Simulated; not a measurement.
# How long does HSE06 take for W18S35O?

The system is a supercell of composition W18S35O. A run at the HSE06 level (54 atoms, 1×1×1 shifted k mesh) finished in 14 s, on one NVIDIA H100 GPU and 2 threads of an AMD EPYC 7R13 (Zen 3), building on an earlier run. Every run below took under a minute.

Cell: 54 atoms, edges of 9.381, 9.381 and 12.165 Å, angles of 90°, 90° and 120°, 17.17 Å³ per atom. Single points with forces, run with an electronic-structure code. Settings: a 1×1×1 shifted k mesh; no spin polarisation. Each one ran with one NVIDIA H100 GPU and 2 threads of an AMD EPYC 7R13 (Zen 3).

| Method | Basis | Gap (eV) | Largest force (eV/Å) | Wall time | Notes |
| --- | --- | --- | --- | --- | --- |
| PBE | PAW (an earlier set), 550 eV | 1.87 | 0.007 | 3.0 s |  |
| r²SCAN | PAW (an earlier set), 500 eV | 2.01 | 0.339 | 2.9 s |  |
| HSE06 | PAW (an earlier set), 420 eV | 2.51 | 0.635 | 14 s | started from an earlier run; also populations and analysis of states |

No ratio to PBE is drawn for r²SCAN or HSE06, since the runs differ in settings.

Each time is the wall time of a single run on a host shared with other jobs, which makes it rough. Other jobs may have used the GPU too. The times of the program are those of a development build of December 2026. Gaps lie between the cell's highest filled and lowest empty level on the k mesh. The 1×1×1 mesh is coarse, and a denser one would cost more. Results belong to these settings; their convergence is not shown here.
